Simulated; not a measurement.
# C12H14O2: results and run times by method

C12H14O2 (SMILES CC(C)C(=O)C=C(O)c1ccccc1) has 28 atoms, and is taken here as neutral and with spin multiplicity 1. A run at the CCSD(T)/def2-TZVPP level (630 basis functions) needed 2.3 min, on one NVIDIA H100 GPU and 11 threads of an AMD EPYC 7R13 (Zen 3).

Neighbour distances: C–O 1.25 to 1.31 Å, C–C 1.37 to 1.53 Å, O–H 1.02 Å, C–H 1.08 to 1.09 Å. Single points, computed with an electronic-structure code. Each run used one NVIDIA H100 GPU and 11 threads of an AMD EPYC 7R13 (Zen 3).

| Method | Basis | Energy (hartree) | Correlation energy (hartree) | HOMO–LUMO gap (eV) | Dipole (D) | Wall time | Notes |
| --- | --- | --- | --- | --- | --- | --- | --- |
| BLYP-D4 | def2-TZVPP (630 functions) | −616.22864 | – | 3.06 | – | 5.5 s |  |
| revPBE-D4 | def2-TZVPP (630 functions) | −616.31587 | – | 3.07 | – | 4.4 s |  |
| B97M-V | def2-TZVPP (630 functions) | −616.39232 | – | 3.42 | – | 6.5 s |  |
| r²SCAN-D4 | def2-TZVPP (630 functions) | −616.06865 | – | 3.34 | 3.16 | 11 s | also forces |
| HSE06-D4 | def2-TZVPP (630 functions) | −615.67203 | – | 4.10 | – | 8.5 s |  |
| PBE0-D4 | def2-TZVPP (630 functions) | −615.70732 | – | 4.85 | – | 8.5 s |  |
| ωB97X-V | def2-TZVPP (630 functions) | −616.22163 | – | 8.98 | – | 5.5 s |  |
| PBE-QIDH | def2-TZVPP (630 functions) | −615.58446 | – | – | – | 7.0 s | 14 frozen orbitals |
| MP2 | def2-QZVPP (1218 functions) | −615.12237 | −2.56527 | – | – | 11 s | 14 frozen orbitals |
| RPA@PBE | def2-TZVPP (630 functions) | −616.20204 | −3.81210 | – | – | 8.0 s | 14 frozen orbitals |
| CCSD(T) | def2-TZVPP (630 functions) | −615.11341 | −2.58239 | – | – | 2.3 min | 14 frozen orbitals |

No ratio to BLYP-D4/def2-TZVPP is drawn for the higher levels, because of different settings or a GPU on a shared host.

The CCSD(T)/def2-TZVPP run was launched with `dft run in.yaml --threads 11 --pin off --events-out ev --progress --plain --max-ram 174080MiB --backend cuda --devices 0, --max-vram 75GiB`.

Each time is the wall time of a single run on a shared host, where other jobs can slow it. The times of the program are those of a development build of December 2026. Unless noted, its times include a search for a lower state from other starts. Results belong to these settings; their convergence is not shown here.
